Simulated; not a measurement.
# C2H6CuO2 at 4 levels of theory: results, times and hardware

C2H6CuO2 has 11 atoms, and is taken here with a charge of +1 and with spin multiplicity 3, which need not be its ground state. A run at the CCSD(T)/def2-SVP level (117 basis functions) finished in 54 s, on 4 threads of an Arm Neoverse V1, building on an earlier run. Every run below took under a minute.

Neighbour distances: Cu–O 1.75 Å, C–O 1.39 Å, C–H 1.11 Å. Single points, run with an electronic-structure code. Settings: unrestricted; no search from other starts. Each one ran with 4 threads of an Arm Neoverse V1.

| Method | Basis | Energy (hartree) | Correlation energy (hartree) | Wall time | Notes |
| --- | --- | --- | --- | --- | --- |
| PBE-D4 | def2-TZVP (205 functions) | −1870.05436 | – | 5.5 s | started from an earlier run |
| PBE0-D4 | def2-TZVP (205 functions) | −1870.03139 | – | 20 s |  |
| PBE-QIDH | def2-TZVP (205 functions) | −1869.68933 | – | 14 s | 13 frozen orbitals; started from an earlier run |
| CCSD(T) | def2-SVP (117 functions) | −1868.12722 | −0.95273 | 54 s | 13 frozen orbitals; started from an earlier run |

No ratio to PBE-D4/def2-TZVP is drawn for PBE0-D4/def2-TZVP, PBE-QIDH/def2-TZVP or CCSD(T)/def2-SVP, because of different settings or a start from an earlier run.

The CCSD(T)/def2-SVP run was launched with `dft run in.yaml --threads 4 --pin off --events-out ev --progress --plain --max-ram 4787MiB`.

Each time is the wall time of a single run on a shared host, where other jobs can slow it. The program was a development build of December 2026, and later builds may differ in speed. Results belong to these settings; their convergence is not shown here.
